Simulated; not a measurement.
# What PBE and r²SCAN50 cost for C4H3F

C4H3F has 8 atoms, and is taken here with a charge of +1 and with spin multiplicity 2. A run at the r²SCAN50-D3(BJ)-ATM/def2-TZVPD level (215 basis functions) finished in 30 s, on 2 threads of an Arm Neoverse V2.

Neighbour distances: C–F 1.34 Å, C–C 1.26 to 1.31 Å, C–H 1.08 Å. Single points, run with an electronic-structure code. Settings: def2-TZVPD (215 functions); unrestricted. Each one ran with 2 threads of an Arm Neoverse V2.

| Method | Energy (hartree) | Wall time | Notes |
| --- | --- | --- | --- |
| PBE-D3(BJ) | −253.44595 | 11 s | density fitting; also forces |
| r²SCAN50-D3(BJ)-ATM | −253.66190 | 30 s | scalar-relativistic |

No cost ratio is given, since the runs differ in settings.

Another geometry was used too. Neighbour distances: C–F 1.29 Å, C–C 1.26 to 1.34 Å, C–H 1.09 Å. Single point, computed with an electronic-structure code. Settings: def2-SVP (85 functions); unrestricted; no search from other starts. r²SCAN-D4 took 1.1 s on 2 threads of an Intel Xeon 6975P-C (Granite Rapids). Result: energy −253.30605 hartree.

The r²SCAN50-D3(BJ)-ATM/def2-TZVPD run was launched with `dft run in.yaml --threads 2 --pin off --events-out ev --progress --plain --max-ram 4352MiB`.

Times are wall-clock times, each measured once on a host shared with other jobs, which makes it rough. The times of the program are those of a development build of December 2026. Unless noted, its times include a search for a lower state from other starts. Results belong to these settings; their convergence is not shown here.
